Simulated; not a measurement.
# What HF and r²SCAN cost for CH8AlNO3

CH8AlNO3 has 14 atoms, and is taken here as neutral and with spin multiplicity 1. A run at the r²SCAN-D4/def2-SVP level (128 basis functions) took 2.8 s, on 2 threads of an Arm Neoverse V1. Every run below took under ten seconds.

Neighbour distances include: Al–O 1.65 to 1.93 Å, C–O 1.36 Å, C–N 1.48 Å, Al–H 1.52 Å. Single points, run with an electronic-structure code. Hardware for each run: 2 threads of an Arm Neoverse V1.

| Method | Basis | Energy (hartree) | HOMO–LUMO gap (eV) | Wall time | Notes |
| --- | --- | --- | --- | --- | --- |
| r²SCAN-D4 | def2-SVP (128 functions) | −565.38028 | 6.73 | 2.8 s | no search from other starts |
| HF | STO-3G (42 functions) | −556.38770 | – | 0.22 s |  |

No cost ratio is given, since the runs differ in settings.

The r²SCAN-D4/def2-SVP run was launched with `dft run input.yaml --threads 2 --pin off --max-ram 6090MiB --events-out events.jsonl --progress --plain --runs-dir runs`.

Each time is the wall time of a single run on a host shared with other jobs, which makes it rough. The program was a development build of December 2026, and later builds may differ in speed. Unless noted, its times include a search for a lower state from other starts. The results hold for the settings shown, and need not be converged.
